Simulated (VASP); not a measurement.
What PBE and r²SCAN cost for MnB26N27

The system is a supercell of composition MnB26N27. A run at the r²SCAN level (54 atoms, 3×3×3 k mesh) needed 4.8 min in VASP, on one NVIDIA H100 GPU and 4 MPI ranks on an AMD EPYC 7R13 (Zen 3).

Cell: 54 atoms, edges of 7.692 Å, angles of 60°, 5.96 Å³ per atom. Single points with forces, stress and populations, computed with VASP 6.6.1. Settings: a 3×3×3 k mesh; spin-polarised.

Method  Basis                      Gap (eV)  Pressure (GPa)  Largest force (eV/Å)  Wall time  Hardware                                              Notes
PBE     PAW (B, Mn_pv, N), 520 eV  0.91      10.5            0.070                 35 min     1 MPI rank, Intel Xeon
r²SCAN  PAW (B, Mn_pv, N), 580 eV  1.53      6.9             0.083                 4.8 min    1 × NVIDIA H100 + 4 MPI ranks, AMD EPYC 7R13 (Zen 3)  also field gradients

No ratio is drawn from the two times, since the runs differ in hardware and settings. The time of r²SCAN includes a first step with PBE, which took 2.2 min. A busy host probably lengthened the run of r²SCAN.

Each step of the r²SCAN run was launched with:
    mpirun -np 4 vasp_std > vasp.out

Times are wall-clock times, each measured once on a host shared with other jobs, which makes it rough. Other jobs may have used the GPU too. Gaps lie between the cell's highest filled and lowest empty level on the k mesh. Some runs may not have reached the lowest state. The results hold for the settings shown, and need not be converged.
